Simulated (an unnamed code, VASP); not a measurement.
# BeSi at 2 levels of theory: results, times and hardware

The system is a crystal of composition BeSi. A run at the r²SCAN level (4 atoms, 11×11×6 k mesh) took 8.7 min in VASP, with 1 MPI rank on an Intel Xeon.

Starting cell: 4 atoms, space group Cmcm, edges of 4.654, 4.654 and 3.109 Å, angles of 90°, 90° and 134.5°, 12.01 Å³ per atom. Relaxation of cell and atoms, computed with the unnamed code. Settings: plane waves to 420 eV with PAW; a 6×6×6 k mesh; no spin polarisation; PBEsol. Result: relaxed volume 11.62 Å³/atom, no gap.

Another cell: 4 atoms, space group Cmcm, edges of 3.434, 4.613 and 6.290 Å, angles of 90°, 90° and 68.1°, 23.12 Å³ per atom. Single point with forces, stress and fields on a grid, computed with VASP 6.6.1. Settings: plane waves to 660 eV with PAW (Be, Si); an 11×11×6 k mesh; no spin polarisation. r²SCAN took 8.7 min with 1 MPI rank on an Intel Xeon. Result: no gap, pressure −15.2 GPa, largest force 0.905 eV/Å.

The forces show that the atoms are well away from equilibrium. The time of r²SCAN includes a first step with PBE, which took 2.0 min.

Each step of the r²SCAN run was launched with `mpirun -np 1 vasp_std > vasp.out`.

Times are wall-clock times, each measured once on a shared host, where other jobs can slow it. Results belong to these settings; their convergence is not shown here.
